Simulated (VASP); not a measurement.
# What PBE and r²SCAN cost for NaHf3NbBi3

The system is a crystal of composition NaHf3NbBi3. A run at the r²SCAN level (8 atoms, 6×6×6 k mesh) needed 14 min in VASP, with 1 MPI rank on an AMD EPYC (Zen 5).

Cell: 8 atoms, space group Pm-3m, edges of 5.954 Å, angles of 90°, 26.39 Å³ per atom. Single points, run with VASP 6.6.1. Settings: a 6×6×6 k mesh.
- PBE (plane waves to 500 eV with PAW (Bi_d, Hf_pv, Na_pv, Nb_sv); spin-polarised; also populations): 8.6 min with 1 MPI rank on an Intel Xeon (Emerald Rapids); no gap, pressure −0.3 GPa, net moment 0.52 μB
- r²SCAN (plane waves to 550 eV with PAW (Bi_d, Hf_pv, Na_pv, Nb_sv); no spin polarisation): 14 min with 1 MPI rank on an AMD EPYC (Zen 5); no gap, pressure −1.3 GPa

No ratio is drawn from the two times, since the runs differ in hardware and settings. The time of r²SCAN includes a first step with PBE, which took 4.3 min.

Each step of the r²SCAN run was launched with `mpirun -np 1 vasp_std > vasp.out`.

Times are wall-clock times, each measured once on a shared host, where other jobs can slow it. Results belong to these settings; their convergence is not shown here.
